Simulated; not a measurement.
# C4H3NO2: results and run times by method

C4H3NO2 (SMILES O=C1C=CC(=O)N1) has 10 atoms, and is taken here as neutral and with spin multiplicity 3, which need not be its ground state. A run at the CAM-B3LYP/def2-TZVPD level (292 basis functions) finished in 2.2 min, on 4 threads of an Arm Neoverse V2. Every run below took under five minutes.

Neighbour distances include: C–O 1.20 Å, C–N 1.38 Å, C–C 1.33 to 1.50 Å, N–H 1.01 Å. Single points, computed with an electronic-structure code. Each one ran with 4 threads of an Arm Neoverse V2.
- r²SCAN-D4 (6-31G*, 104 functions; restricted open-shell; also forces): 16 s; energy −359.13850 hartree, dipole 0.06 D
- CAM-B3LYP (def2-TZVPD, 292 functions; unrestricted; density fitting; scalar-relativistic): 2.2 min; energy −359.48302 hartree
- HSE06 (6-31G*, 104 functions; unrestricted; also forces): 7.0 s; energy −358.90306 hartree, dipole 0.04 D

No ratio to r²SCAN-D4/6-31G* is drawn for CAM-B3LYP/def2-TZVPD or HSE06/6-31G*, since the runs differ in settings.

The CAM-B3LYP/def2-TZVPD run was launched with `dft run in.yaml --threads 4 --pin off --events-out ev --progress --plain --max-ram 10444MiB`.

Times are wall-clock times, each measured once on a shared host, where other jobs can slow it. The program was a development build of December 2026, and later builds may differ in speed. Unless noted, its times include a search for a lower state from other starts. Results belong to these settings; their convergence is not shown here.
